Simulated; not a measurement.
# CH2F2K: results and run times by method

CH2F2K has 6 atoms, and is taken here with a charge of +1 and with spin multiplicity 1. A run at the CCSD(T)/def2-TZVPPD level (187 basis functions) took 49 s, on 4 threads of an Arm Neoverse V1.

Neighbour distances: K–F 2.79 Å, K–C 3.40 Å, C–F 1.37 Å, C–H 1.09 Å. Single points, computed with an electronic-structure code. Each run used 4 threads of an Arm Neoverse V1.

| Method | Basis | Energy (hartree) | Correlation energy (hartree) | HOMO–LUMO gap (eV) | Wall time | Notes |
| --- | --- | --- | --- | --- | --- | --- |
| PBE-D4 | def2-TZVPPD (187 functions) | −838.40500 | – | – | 1.8 s |  |
| revPBE-D4 | def2-TZVPPD (187 functions) | −838.68889 | – | – | 1.7 s |  |
| B97M-V | def2-TZVPPD (187 functions) | −838.63771 | – | – | 9.0 s |  |
| r²SCAN-D4 | def2-TZVPPD (187 functions) | −838.72426 | – | – | 3.6 s |  |
| HF | STO-3G (30 functions) | −827.68880 | – | – | 0.10 s |  |
| HSE06-D4 | def2-TZVPPD (187 functions) | −838.43938 | – | – | 2.4 s |  |
| PBE0-D4 | def2-TZVPPD (187 functions) | −838.45789 | – | 9.69 | 2.1 s |  |
| ωB97M-V | def2-TZVPPD (187 functions) | −838.77218 | – | – | 7.5 s |  |
| B2PLYP | def2-TZVPPD (187 functions) | −838.57811 | – | – | 4.0 s | 8 frozen orbitals |
| MP2 | def2-QZVPPD (331 functions) | −837.98867 | −0.93182 | – | 8.5 s | 8 frozen orbitals |
| CCSD(T) | def2-TZVPPD (187 functions) | −837.90910 | −0.87310 | – | 49 s | 8 frozen orbitals |

At the same numerical settings on the same kind of machine, ωB97M-V/def2-TZVPPD took about 4.3 times as long as PBE-D4/def2-TZVPPD, B2PLYP/def2-TZVPPD about 2.3 times and CCSD(T)/def2-TZVPPD about 28 times. No ratio to PBE-D4/def2-TZVPPD is drawn for MP2/def2-QZVPPD, since the runs differ in settings.

The CCSD(T)/def2-TZVPPD run was launched with `dft run in.yaml --threads 4 --pin off --events-out ev --progress --plain --max-ram 9574MiB`.

Times are wall-clock times, each measured once on a shared host, where other jobs can slow it. The times of the program are those of a development build of December 2026. Unless noted, its times include a search for a lower state from other starts. Results belong to these settings; their convergence is not shown here.
